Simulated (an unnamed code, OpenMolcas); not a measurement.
# BF2: results and run times by method

BF2 has 3 atoms, and is taken here as neutral and with spin multiplicity 4, which need not be its ground state. A run at the BCCD(T)/cc-pVDZ level (42 basis functions) took 9.0 s in the unnamed code, on 1 thread of an Arm Neoverse V1.

Neighbour distances: B–F 1.47 Å. Single points, run with the unnamed code. Settings: cc-pVDZ (42 functions); unrestricted. Hardware for each run: 1 thread of an Arm Neoverse V1.

| Method | Energy (hartree) | Correlation energy (hartree) | Dipole (D) | Wall time | Notes |
| --- | --- | --- | --- | --- | --- |
| PBE | −224.06915 | – | – | 0.75 s |  |
| B97M-V | −224.22018 | – | – | 3.4 s |  |
| r²SCAN | −224.20256 | – | 0.36 | 2.4 s | also forces |
| HF | −223.33314 | – | – | 0.63 s |  |
| B3LYP | −224.28662 | – | – | 1.1 s |  |
| BHLYP | −224.19191 | – | – | 1.3 s |  |
| ωB97M-V | −224.21328 | – | 0.39 | 5.0 s | also forces |
| B2PLYP | −224.10775 | – | – | 1.7 s | 3 frozen orbitals |
| MP2 | −223.72710 | −0.39395 | – | 1.1 s | 3 frozen orbitals; also forces |
| RPA@PBE | −223.95932 | −0.66152 | – | 0.96 s | 3 frozen orbitals |
| BCCD(T) | −223.76608 | −0.43294 | – | 9.0 s | 3 frozen orbitals; also forces |

No ratio to PBE is drawn for the higher levels, because of different settings or searches for a lower state. MP2 gives 91 % of the correlation energy of BCCD(T). The T1 diagnostic reaches 0.072, so coupled cluster is less dependable here than usual.

Another geometry was used too. Neighbour distances: B–F 1.31 Å. Single points, run with OpenMolcas 26.06. Settings: STO-3G (15 functions); unrestricted. Hardware for each run: 1 thread of an Arm Neoverse N1.

| Method | Energy (hartree) | Dipole (D) |
| --- | --- | --- |
| PBE | −220.80407 | 1.51 |
| r²SCAN | −220.97611 | 1.40 |
| HF | −220.17319 | 3.26 |
| B3LYP | −221.01525 | 1.47 |

The BCCD(T)/cc-pVDZ run was launched with `dft run in.yaml --threads 1 --pin off --events-out ev --progress --plain --max-ram 2393MiB`.

Times are wall-clock times, each measured once on a host shared with other jobs, which makes it rough. The unnamed code was a development build of December 2026, and later builds may differ in speed. Unless noted, its times include a search for a lower state from other starts. The results hold for the settings shown, and need not be converged.
